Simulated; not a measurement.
The cost of calculations on LiGa47O72

The system is a supercell of composition LiGa47O72 with a charge of +1 per cell. A run at the HSE06 level (120 atoms, 1×1×1 shifted k mesh) needed 4.3 min, on one NVIDIA GB300 GPU and 8 threads of an Arm Neoverse V2. Every run below took under five minutes.

Cell: 120 atoms, edges of 12.277, 9.142 and 11.621 Å, angles of 90°, 103.7° and 90°, 10.56 Å³ per atom. Single point with forces, populations and analysis of states, computed with an electronic-structure code. Settings: plane waves to 420 eV with PAW; a 1×1×1 shifted k mesh; spin-polarised; symmetry off; total moment held. HSE06 took 4.3 min on one NVIDIA GB300 GPU and 8 threads of an Arm Neoverse V2. Result: no gap, largest force 1.633 eV/Å, net moment 1.00 μB.

At one k point in this cell, the results of HSE06 may be off. The forces show that the atoms are well away from equilibrium.

Starting cell: 120 atoms, edges of 12.277, 9.142 and 11.621 Å, angles of 90°, 103.7° and 90°, 10.56 Å³ per atom. Its atoms' positions may differ from those above. Relaxation of the atoms, computed with an electronic-structure code. Further output: populations. Settings: plane waves to 420 eV with PAW; a 1×1×1 shifted k mesh; spin-polarised; symmetry off. PBEsol took 22 s on one NVIDIA GB200 GPU and 8 threads of an Arm Neoverse V2. Result: no gap, net moment 2.99 μB.

The HSE06 run was launched with:
    dft run in.yaml --threads 8 --pin off --max-ram 118750MiB --runs-dir r --events-out ev --progress --plain --backend cuda --devices 0,

Each time is the wall time of a single run on a host shared with other jobs, which makes it rough. Other jobs may have used the GPU too. The program was a development build of December 2026, and later builds may differ in speed. With spin, its times can include a search for a lower state. The 1×1×1 mesh is coarse, and a denser one would cost more. The results hold for the settings shown, and need not be converged.
